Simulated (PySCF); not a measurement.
# How long does PBE0 take for C6H9Cl?

C6H9Cl (SMILES C=CC(C)C(=C)Cl) has 16 atoms, and is taken here as neutral and with spin multiplicity 1. An NMR calculation at the PBE0/pcSseg-1 level (171 basis functions) finished in 20 s in PySCF, on 1 thread of an Intel Xeon Platinum 8375C (Ice Lake). Every run below took under a minute.

Neighbour distances: C–Cl 1.75 Å, C–C 1.33 to 1.53 Å, C–H 1.09 to 1.10 Å. TDDFT calculation with polarisability, computed with PySCF 2.14.0 (with in-house routines). Settings: def2-SVPD (219 functions); density fitting; continuum solvent, methanol. CAM-B3LYP (6 singlets) took 33 s on 1 thread of an Intel Xeon Platinum 8375C (Ice Lake). Result: lowest singlet excitation 6.52 eV, HOMO–LUMO gap 9.44 eV.

The geometry is the same as above. NMR calculation, computed with PySCF 2.14.0 (with in-house routines). Settings: pcSseg-1 (171 functions); density fitting; continuum solvent, methanol. PBE0 took 20 s on 1 thread of an Intel Xeon Platinum 8375C (Ice Lake). Result: mean C shielding 79.8 ppm, mean H shielding 27.33 ppm, HOMO–LUMO gap 7.09 eV.

Times are wall-clock times, each measured once on a shared host, where other jobs can slow it. Results belong to these settings; their convergence is not shown here.
